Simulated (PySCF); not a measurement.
Si2H3: results and run times by method

Si2H3 has 5 atoms, and is taken here with a charge of +1 and with spin multiplicity 1. A run at the PBE0-D3(BJ)/def2-TZVP level (92 basis functions) finished in 0.88 s in PySCF, on 1 thread of an Arm Neoverse V1.

Neighbour distances: Si–Si 2.28 Å, Si–H 1.49 to 1.75 Å. Single points, computed with PySCF 2.14.0 (with in-house routines). Settings: def2-TZVP (92 functions); density fitting. Hardware for each run: 1 thread of an Arm Neoverse V1.

Method            Energy (hartree)  HOMO–LUMO gap (eV)  Wall time
BP86-D3(BJ)       −580.48693        1.82                2.0 s
OPBE              −580.34498        1.90                2.1 s
CAM-B3LYP-D3(BJ)  −580.43024        6.12                1.1 s
PBE0-D3(BJ)       −580.17741        3.71                0.88 s

No ratio to BP86-D3(BJ) is drawn for CAM-B3LYP-D3(BJ) or PBE0-D3(BJ), because of a very short run.

Each time is the wall time of a single run on a host shared with other jobs, which makes it rough. The results hold for the settings shown, and need not be converged.
